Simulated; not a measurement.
C3H13BOSi: results and run times by method

C3H13BOSi has 19 atoms, and is taken here as neutral and with spin multiplicity 1. A run at the CCSD(T)/def2-SVP level (153 basis functions) needed 34 s, on 4 threads of an Arm Neoverse V1.

Neighbour distances include: Si–O 1.66 Å, B–C 1.57 to 1.58 Å, Si–H 1.48 to 1.49 Å, O–H 0.96 Å. No bond of normal length joins C3H9B and SiH4O, which come within 2.37 Å. Single points, computed with an electronic-structure code. Each one ran with 4 threads of an Arm Neoverse V1.

Method      Basis                       Energy (hartree)  Correlation energy (hartree)  HOMO–LUMO gap (eV)  Dipole (D)  Wall time  Notes
LDA         def2-TZVPP (379 functions)  −508.67090        –                             5.51                –           2.8 s
BLYP-D4     def2-TZVPP (379 functions)  −511.76628        –                             5.68                –           4.4 s
B97M-V      def2-TZVPP (379 functions)  −511.77935        –                             6.26                –           18 s
r²SCAN-D4   def2-TZVPP (379 functions)  −511.69952        –                             6.43                1.57        9.5 s      also forces
HSE06-D4    def2-TZVPP (379 functions)  −511.44867        –                             7.16                –           8.5 s
PBE0-D4     def2-TZVPP (379 functions)  −511.47016        –                             7.94                –           7.5 s
r²SCANh-D4  def2-TZVPP (379 functions)  −511.69034        –                             7.23                –           12 s
PBE-QIDH    def2-TZVPP (379 functions)  −511.34989        –                             –                   –           15 s       10 frozen orbitals
MP2         def2-TZVPP (379 functions)  −510.83248        −1.02592                      –                   –           10 s       10 frozen orbitals
RPA@PBE     def2-TZVPP (379 functions)  −511.50998        −1.77050                      –                   –           15 s       10 frozen orbitals
CCSD(T)     def2-SVP (153 functions)    −510.38401        −0.93564                      –                   –           34 s       10 frozen orbitals

On like hardware and at like settings, PBE-QIDH/def2-TZVPP took about 5.2 times as long as LDA/def2-TZVPP, MP2/def2-TZVPP about 3.6 times and RPA@PBE/def2-TZVPP about 5.3 times. No ratio to LDA/def2-TZVPP is drawn for r²SCAN-D4/def2-TZVPP or CCSD(T)/def2-SVP, since the runs differ in settings.

The CCSD(T)/def2-SVP run was launched with:
    dft run in.yaml --threads 4 --pin off --events-out ev --progress --plain --max-ram 11315MiB

Times are wall-clock times, each measured once on a host shared with other jobs, which makes it rough. The program was a development build of December 2026, and later builds may differ in speed. Unless noted, its times include a search for a lower state from other starts. Results belong to these settings; their convergence is not shown here.
